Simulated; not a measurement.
# Zn47O47 at 2 levels of theory: results, times and hardware

The system is a supercell of composition Zn47O47 with a charge of +1 per cell. A run at the HSE06 level (94 atoms, 1×1×1 shifted k mesh) finished in 78 s, on one NVIDIA GB200 GPU and 8 threads of an Arm Neoverse V2. Every run below took under five minutes.

Cell: 94 atoms, edges of 9.690, 11.189 and 10.429 Å, angles of 90°, 12.03 Å³ per atom. Single point with forces, populations and analysis of states, run with an electronic-structure code. Settings: plane waves to 420 eV with PAW; a 1×1×1 shifted k mesh; spin-polarised; symmetry off. HSE06 took 78 s on one NVIDIA GB200 GPU and 8 threads of an Arm Neoverse V2. Result: gap 0.42 eV, largest force 0.657 eV/Å, net moment 1.00 μB.

At one k point in this cell, the results of HSE06 may be off. The forces show that the atoms are well away from equilibrium.

Starting cell: 94 atoms, edges of 9.690, 11.189 and 10.429 Å, angles of 90°, 12.03 Å³ per atom. Its atoms' positions may differ from those above. Relaxation of the atoms, computed with an electronic-structure code. Further output: populations. Settings: plane waves to 420 eV with PAW; a 1×1×1 shifted k mesh; spin-polarised; symmetry off. PBEsol took 8.9 s on one NVIDIA GB200 GPU and 8 threads of an Arm Neoverse V2. Result: gap 0.07 eV, net moment 0.99 μB.

The HSE06 run was launched with `dft run in.yaml --threads 8 --pin off --max-ram 118750MiB --runs-dir r --events-out ev --progress --plain --backend cuda --devices 0, --max-vram 170GiB`.

Each time is the wall time of a single run on a host shared with other jobs, which makes it rough. Other jobs may have used the GPU too. The times of the program are those of a development build of December 2026. With spin, its times can include a search for a lower state. Gaps lie between the cell's highest filled and lowest empty level on the k mesh. The results hold for the settings shown, and need not be converged.
